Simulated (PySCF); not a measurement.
C7H11F: results and run times by method

C7H11F (SMILES CC(C)C1CC=C1F) has 19 atoms, and is taken here as neutral and with spin multiplicity 1. An NMR calculation at the PBE0/pcSseg-1 level (191 basis functions) took 31 s in PySCF, on 1 thread of an Arm Neoverse V1. Every run below took under a minute.

Neighbour distances: C–F 1.34 Å, C–C 1.32 to 1.56 Å, C–H 1.07 to 1.10 Å. NMR calculations, run with PySCF 2.14.0 (with in-house routines). Settings: density fitting. Each run used 1 thread of an Arm Neoverse V1.

Method  Basis                      Mean C shielding (ppm)  Mean H shielding (ppm)  HOMO–LUMO gap (eV)  Wall time  Notes
PBE0    pcSseg-1 (191 functions)   123.1                   30.00                   7.79                31 s       also field gradients
WP04    def2-SVPD (251 functions)  126.2                   30.46                   6.70                42 s

No cost ratio is given, since the runs differ in settings.

Times are wall-clock times, each measured once on a host shared with other jobs, which makes it rough. The results hold for the settings shown, and need not be converged.
